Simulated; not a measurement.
# WH6OCl at 2 levels of theory: results, times and hardware

WH6OCl has 9 atoms, and is taken here as neutral and with spin multiplicity 2. A geometry optimisation at the B3LYP-D4/def2-SVP level (94 basis functions) took 2.9 min, on 2 threads of an Intel Xeon Platinum 8488C (Sapphire Rapids). Every run below took under five minutes.

Neighbour distances at the start: W–Cl 2.47 Å, W–O 1.87 Å, W–H 1.72 to 1.87 Å, O–H 0.98 Å. Geometry optimisation, run with an electronic-structure code. Settings: def2-SVP (94 functions); unrestricted; core potential. B3LYP-D4 took 2.9 min on 2 threads of an Intel Xeon Platinum 8488C (Sapphire Rapids). Result: energy −605.94535 hartree, dipole 2.32 D.

Neighbour distances at the start: W–Cl 2.35 Å, W–O 1.88 Å, W–H 1.70 to 1.89 Å, O–H 0.99 Å. Geometry optimisation, run with an electronic-structure code. Settings: def2-SVP (94 functions); unrestricted; core potential. r²SCAN-D4 took 89 s on 4 threads of an Arm Neoverse V1. Result: energy −605.88809 hartree, dipole 1.85 D.

The B3LYP-D4 run was launched with `dft run input.yaml --threads 2 --pin off --max-ram 3072MiB --backend cpu --events-out ev --progress --plain --runs-dir out`.

Each time is the wall time of a single run on a host shared with other jobs, which makes it rough. The program was a development build of December 2026, and later builds may differ in speed. Unless noted, its times include a search for a lower state from other starts. Results belong to these settings; their convergence is not shown here.
